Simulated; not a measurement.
# What r²SCAN and PBE0 cost for COS2Te

COS2Te (SMILES O=c1s[te]s1) has 5 atoms, and is taken here as neutral and with spin multiplicity 3, which need not be its ground state. A run at the PBE0/def2-TZVPD level (228 basis functions) needed 49 s, on 1 thread of an Arm Neoverse V1. Every run below took under a minute.

Neighbour distances: Te–S 2.49 Å, C–S 1.80 Å, C–O 1.21 Å. Single point, computed with an electronic-structure code. Settings: def2-TZVPD (228 functions); unrestricted; core potential. PBE0 took 49 s on 1 thread of an Arm Neoverse V1. Result: energy −1177.40057 hartree.

Another geometry was used too. Neighbour distances: Te–S 2.42 Å, C–S 1.78 Å, C–O 1.19 Å. Single point, computed with an electronic-structure code. Settings: def2-SVP (90 functions); unrestricted; no search from other starts; core potential. r²SCAN-D4 took 6.6 s on 1 thread of an Arm Neoverse V1. Result: energy −1177.36084 hartree.

The PBE0/def2-TZVPD run was launched with `dft run input.yaml --threads 1 --pin off --max-ram 2610MiB --events-out events.jsonl --progress --plain --runs-dir runs`.

Each time is the wall time of a single run on a host shared with other jobs, which makes it rough. The program was a development build of December 2026, and later builds may differ in speed. Unless noted, its times include a search for a lower state from other starts. The results hold for the settings shown, and need not be converged.
